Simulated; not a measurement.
B2SiH2BrF at 2 levels of theory: results, times and hardware

B2SiH2BrF (SMILES F.[H+].[Si-3][B+][B+]Br) has 7 atoms, and is taken here as neutral and with spin multiplicity 1. A run at the r²SCAN-D4/def2-SVP level (102 basis functions) needed 2.1 s, on 2 threads of an Intel Xeon Platinum 8259CL (Cascade Lake).

Neighbour distances: B–Br 1.84 Å, B–Si 1.88 Å, B–B 1.47 Å, F–H 1.01 Å. No bond of normal length joins B2SiBr, HF and H, which come within 1.79 Å. Single points, run with an electronic-structure code. Each run used 2 threads of an Intel Xeon Platinum 8259CL (Cascade Lake).

Method     Basis                     Energy (hartree)  HOMO–LUMO gap (eV)  Wall time  Notes
r²SCAN-D4  def2-SVP (102 functions)  −3013.50106       0.51                2.1 s      no search from other starts
HF         STO-3G (44 functions)     −2977.70714       –                   0.83 s

No ratio is drawn from the two times, since the runs differ in settings.

The r²SCAN-D4/def2-SVP run was launched with:
    dft run input.yaml --threads 2 --pin off --max-ram 4350MiB --events-out events.jsonl --progress --plain --runs-dir runs

Each time is the wall time of a single run on a shared host, where other jobs can slow it. The times of the program are those of a development build of December 2026. Unless noted, its times include a search for a lower state from other starts. The results hold for the settings shown, and need not be converged.
